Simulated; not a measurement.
# What PBE and CCSD(T) cost for C12H10Fe

C12H10Fe has 23 atoms, and is taken here with a charge of +1 and with spin multiplicity 4, which need not be its ground state. A run at the CCSD(T)/def2-SVP level (249 basis functions) needed 77 s, on one NVIDIA H100 GPU and 2 threads of an AMD EPYC 7R13 (Zen 3), building on an earlier run. Every run below took under five minutes.

Neighbour distances: Fe–C 2.08 to 2.34 Å, C–C 1.23 to 1.47 Å, C–H 1.08 to 1.10 Å. Single points, computed with an electronic-structure code. Settings: unrestricted; no search from other starts. Hardware for each run: one NVIDIA H100 GPU and 2 threads of an AMD EPYC 7R13 (Zen 3).

| Method | Basis | Energy (hartree) | Correlation energy (hartree) | Wall time | Notes |
| --- | --- | --- | --- | --- | --- |
| PBE-D4 | def2-TZVP (477 functions) | −1726.08338 | – | 5.5 s | density fitting; started from an earlier run |
| r²SCAN-D4 | def2-TZVP (477 functions) | −1726.60948 | – | 7.5 s | density fitting; started from an earlier run |
| HF | STO-3G (88 functions) | −1703.32094 | – | 1.7 s |  |
| BHLYP-D4 | def2-TZVP (477 functions) | −1726.53157 | – | 6.0 s | density fitting; started from an earlier run |
| PBE0-D4 | def2-TZVP (477 functions) | −1726.10589 | – | 8.5 s | density fitting; started from an earlier run |
| ωB97X-V | def2-TZVP (477 functions) | −1726.58261 | – | 12 s | density fitting; started from an earlier run |
| B2PLYP | def2-TZVP (477 functions) | −1726.23507 | – | 10 s | 17 frozen orbitals; density fitting; started from an earlier run |
| MP2 | def2-TZVP (477 functions) | −1724.79413 | −2.31475 | 8.5 s | 17 frozen orbitals; started from an earlier run |
| RPA@PBE | def2-TZVP (477 functions) | −1725.96764 | −3.75569 | 9.0 s | 17 frozen orbitals; started from an earlier run |
| CCSD(T) | def2-SVP (249 functions) | −1723.87830 | −2.06291 | 77 s | 17 frozen orbitals; started from an earlier run |

No ratio to PBE-D4/def2-TZVP is drawn for the higher levels, because of different settings or a start from an earlier run. ⟨S²⟩ of the unrestricted determinant reaches 4.95, against 3.75 for a pure spin state. The T1 diagnostic reaches 0.050, so coupled cluster is less dependable here than usual.

The CCSD(T)/def2-SVP run was launched with `dft run in.yaml --threads 2 --pin off --events-out ev --progress --plain --max-ram 22528MiB --backend cuda --devices 0, --max-vram 18GiB`.

Times are wall-clock times, each measured once on a shared host, where other jobs can slow it. Other jobs may have used the GPU too. The times of the program are those of a development build of December 2026. Results belong to these settings; their convergence is not shown here.
